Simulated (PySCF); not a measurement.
# The cost of calculations on C4H4O5S

C4H4O5S (SMILES O=C1OC=CC1S(=O)(=O)O) has 14 atoms, and is taken here as neutral and with spin multiplicity 1. An NMR calculation at the PBE0/ANO-RCC-VDZP level (164 basis functions) took 48 s in PySCF, on 1 thread of an Arm Neoverse V1. Every run below took under a minute.

Neighbour distances include: S–O 1.42 to 1.60 Å, C–S 1.85 Å, C–O 1.20 to 1.37 Å, C–C 1.33 to 1.51 Å. NMR calculations, computed with PySCF 2.14.0 (with in-house routines). Settings: density fitting. Each one ran with 1 thread of an Arm Neoverse V1.
- OLYP (pcSseg-1, 197 functions): 48 s; mean C shielding 59.5 ppm, mean H shielding 26.07 ppm, HOMO–LUMO gap 3.98 eV
- PBE0 (ANO-RCC-VDZP, 164 functions): 48 s; mean C shielding 64.5 ppm, mean H shielding 25.75 ppm, HOMO–LUMO gap 6.14 eV

No cost ratio is given, since the runs differ in settings.

Each time is the wall time of a single run on a shared host, where other jobs can slow it. The results hold for the settings shown, and need not be converged.
